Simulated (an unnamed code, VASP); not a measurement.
The cost of calculations on Ge3Si5O16

The system is a periodic cell of composition Ge3Si5O16. A run at the HSE06 level (72 atoms, 1×1×1 k mesh) needed 14 min in VASP, on one NVIDIA H100 GPU and 4 MPI ranks on an AMD EPYC 7R13 (Zen 3).

Cell: 72 atoms, space group P1, edges of 8.563, 8.568 and 8.270 Å, angles of 90°, 8.43 Å³ per atom. Single point with forces and stress, computed with VASP 6.6.1. Settings: plane waves to 520 eV with PAW (Ge_d, O, Si); a 1×1×1 k mesh; no spin polarisation. HSE06 (PRECFOCK = Fast) took 14 min on one NVIDIA H100 GPU and 4 MPI ranks on an AMD EPYC 7R13 (Zen 3). Result: gap 5.50 eV, pressure −4.9 GPa, largest force 0.224 eV/Å.

The time of HSE06 includes a first step with PBE, which took 3.3 min.

Starting cell: 72 atoms, space group P1, edges of 8.566, 8.566 and 8.270 Å, angles of 90°, 8.43 Å³ per atom. Relaxation of the atoms and part of the cell, computed with the unnamed code. Further output: populations. Settings: plane waves to 420 eV with PAW; a 1×1×1 shifted k mesh; no spin polarisation; symmetry off; PBEsol. Result: relaxed volume 8.43 Å³/atom, gap 4.36 eV.

Each step of the HSE06 run was launched with:
    mpirun -np 4 vasp_gam > vasp.out

Each time is the wall time of a single run on a shared host, where other jobs can slow it. Other jobs may have used the GPU too. Gaps are read on the k mesh, which can miss the band edges. The 1×1×1 mesh is coarse, and a denser one would cost more. Results belong to these settings; their convergence is not shown here.
